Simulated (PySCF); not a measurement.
# C12H11NO3: results and run times by method

C12H11NO3 (SMILES CCOC(=O)C(=O)c1c[nH]c2ccccc12) has 27 atoms, and is taken here as neutral and with spin multiplicity 1. An NMR calculation at the B3LYP/pcSseg-1 level (327 basis functions) finished in 2.7 min in PySCF, on 1 thread of an Intel Xeon Platinum 8375C (Ice Lake). Every run below took under ten minutes.

Neighbour distances include: C–O 1.21 to 1.43 Å, C–N 1.35 to 1.37 Å, C–C 1.38 to 1.54 Å, N–H 1.01 Å. NMR calculations, run with PySCF 2.14.0 (with in-house routines). Settings: pcSseg-1 (327 functions); density fitting. Each run used 1 thread of an Intel Xeon Platinum 8375C (Ice Lake).

| Method | Mean C shielding (ppm) | Mean H shielding (ppm) | HOMO–LUMO gap (eV) | Wall time | Notes |
| --- | --- | --- | --- | --- | --- |
| PBE | 61.9 | 26.06 | 2.79 | 5.0 min |  |
| B3LYP | 58.4 | 26.25 | 4.36 | 2.7 min |  |
| PBE0 | 64.3 | 26.07 | 4.75 | 4.3 min | also fields on a grid |

At the same numerical settings on the same kind of machine, B3LYP took about 0.53 times as long as PBE. A ratio under one can come from fewer iterations or a quieter host. No ratio to PBE is drawn for PBE0, since the runs differ in settings. A busy host probably lengthened the run of PBE0.

Each time is the wall time of a single run on a shared host, where other jobs can slow it. Results belong to these settings; their convergence is not shown here.
